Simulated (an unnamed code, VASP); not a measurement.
Rb6Si2O7: results and run times by method

The system is a periodic cell of composition Rb6Si2O7. A run at the r²SCAN level (30 atoms, 4×3×3 k mesh) took 4.5 min in the unnamed code, on 1 thread of an Arm Neoverse V1.

Cell: 30 atoms, space group P2_1/c, edges of 6.686, 9.114 and 11.211 Å, angles of 90°, 125.5° and 90°, 18.53 Å³ per atom. Single points with forces, stress, populations and field gradients, computed with the unnamed code. Settings: a 4×3×3 k mesh; no spin polarisation. Hardware for each run: 1 thread of an Arm Neoverse V1.

Method  Basis        Gap (eV)  Pressure (GPa)  Largest force (eV/Å)  Wall time
PBE     PAW, 420 eV  3.52      3.2             0.007                 2.3 min
r²SCAN  PAW, 500 eV  4.08      0.5             0.499                 4.5 min

No cost ratio is given, since the runs differ in settings.

The cell is the same as above. Single point with forces, stress and field gradients, run with VASP 6.6.1. Settings: plane waves to 580 eV with PAW (O, Rb_sv, Si); a 4×3×3 k mesh; no spin polarisation. r²SCAN result: gap 4.09 eV, pressure 0.7 GPa, largest force 0.438 eV/Å.

The r²SCAN (unnamed code) run was launched with:
    dft run input.yaml --threads 1 --pin off --max-ram 3072MiB --backend cpu --events-out ev --progress --plain --runs-dir out

Times are wall-clock times, each measured once on a host shared with other jobs, which makes it rough. The unnamed code was a development build of December 2026, and later builds may differ in speed. Gaps are read on the k mesh, which can miss the band edges. Results belong to these settings; their convergence is not shown here.
